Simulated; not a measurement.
CHFGaOS at 4 levels of theory: results, times and hardware

CHFGaOS (SMILES [F][GaH][O]C#[S+]) has 6 atoms, and is taken here with a charge of +1 and with spin multiplicity 1. A run at the CCSD(T)/def2-SVP level (97 basis functions) needed 6.0 s, on 1 thread of an AMD EPYC 9R45 (Zen 5). Every run below took under ten seconds.

Neighbour distances include: Ga–F 1.71 Å, Ga–O 2.00 Å, C–S 1.53 Å, C–O 1.20 Å. Single points, computed with an electronic-structure code. Each one ran with 1 thread of an AMD EPYC 9R45 (Zen 5).

Method   Basis                       Energy (hartree)  Correlation energy (hartree)  HOMO–LUMO gap (eV)  Wall time  Notes
PBE0     def2-TZVPD (226 functions)  −2536.08475       –                             7.14                6.6 s      also forces
MP2      def2-TZVPP (197 functions)  −2534.43581       −1.00150                      –                   3.3 s      17 frozen orbitals
CCSD(T)  def2-SVP (97 functions)     −2533.63203       −0.85324                      –                   6.0 s      17 frozen orbitals

No ratio to PBE0/def2-TZVPD is drawn for MP2/def2-TZVPP or CCSD(T)/def2-SVP, since the runs differ in settings.

Another geometry was used too. Neighbour distances include: Ga–F 1.72 Å, Ga–O 2.01 Å, C–S 1.51 Å, C–O 1.20 Å. Single point, computed with an electronic-structure code. Settings: def2-SVP (97 functions); no search from other starts. r²SCAN-D4 took 1.2 s on 1 thread of an AMD EPYC 9R45 (Zen 5). Result: energy −2535.92248 hartree, HOMO–LUMO gap 5.64 eV.

The CCSD(T)/def2-SVP run was launched with:
    dft run input.yaml --threads 1 --pin off --max-ram 2610MiB --events-out events.jsonl --progress --plain --runs-dir runs

Times are wall-clock times, each measured once on a shared host, where other jobs can slow it. The program was a development build of December 2026, and later builds may differ in speed. Unless noted, its times include a search for a lower state from other starts. The results hold for the settings shown, and need not be converged.
